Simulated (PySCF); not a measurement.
# C6H7BF: results and run times by method

C6H7BF (SMILES C[b-]1ccccc1F) has 15 atoms, and is taken here with a charge of −1 and with spin multiplicity 1. An NMR calculation at the PBE0/pcSseg-1 level (171 basis functions) finished in 21 s in PySCF, on 1 thread of an AMD EPYC 7B13 (Zen 3). Every run below took under a minute.

Neighbour distances: C–F 1.41 Å, C–C 1.38 to 1.39 Å, B–C 1.50 to 1.61 Å, C–H 1.09 Å. NMR calculations with field gradients, run with PySCF 2.14.0 (with in-house routines). Settings: density fitting. Each one ran with 1 thread of an AMD EPYC 7B13 (Zen 3).
- PW91 (cc-pVDZ, 147 functions; also a triplet excitation): 29 s; mean C shielding 88.2 ppm, mean H shielding 27.87 ppm, HOMO–LUMO gap 4.12 eV
- PBE0 (pcSseg-1, 171 functions): 21 s; mean C shielding 73.1 ppm, mean H shielding 27.81 ppm, HOMO–LUMO gap 5.86 eV

No ratio is drawn from the two times, since the runs differ in settings.

Each time is the wall time of a single run on a shared host, where other jobs can slow it. Results belong to these settings; their convergence is not shown here.
